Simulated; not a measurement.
# Ge3H2O7: results and run times by method

Ge3H2O7 has 12 atoms, and is taken here as neutral and with spin multiplicity 3, which need not be its ground state. A run at the PBE0-D4/def2-TZVP level (373 basis functions) took 78 s, on 4 threads of an Intel Xeon at 2.5 GHz. Every run below took under five minutes.

Neighbour distances include: Ge–Ge 2.81 to 2.99 Å, Ge–O 1.63 to 2.26 Å, O–O 1.47 Å, Ge–H 1.51 Å. Single points, run with an electronic-structure code. Settings: def2-TZVP (373 functions); unrestricted; no search from other starts. Each one ran with 4 threads of an Intel Xeon at 2.5 GHz.

| Method | Energy (hartree) | Wall time | Notes |
| --- | --- | --- | --- |
| PBE-D4 | −6757.53646 | 29 s | started from an earlier run |
| r²SCAN-D4 | −6758.72491 | 59 s | started from an earlier run |
| PBE0-D4 | −6757.64105 | 78 s |  |

No ratio to PBE-D4 is drawn for r²SCAN-D4 or PBE0-D4, because of different settings or a start from an earlier run.

The PBE0-D4 run was launched with `dft run in.yaml --threads 4 --pin off --events-out ev --progress --plain --max-ram 6963MiB`.

Times are wall-clock times, each measured once on a shared host, where other jobs can slow it. The program was a development build of December 2026, and later builds may differ in speed. Results belong to these settings; their convergence is not shown here.
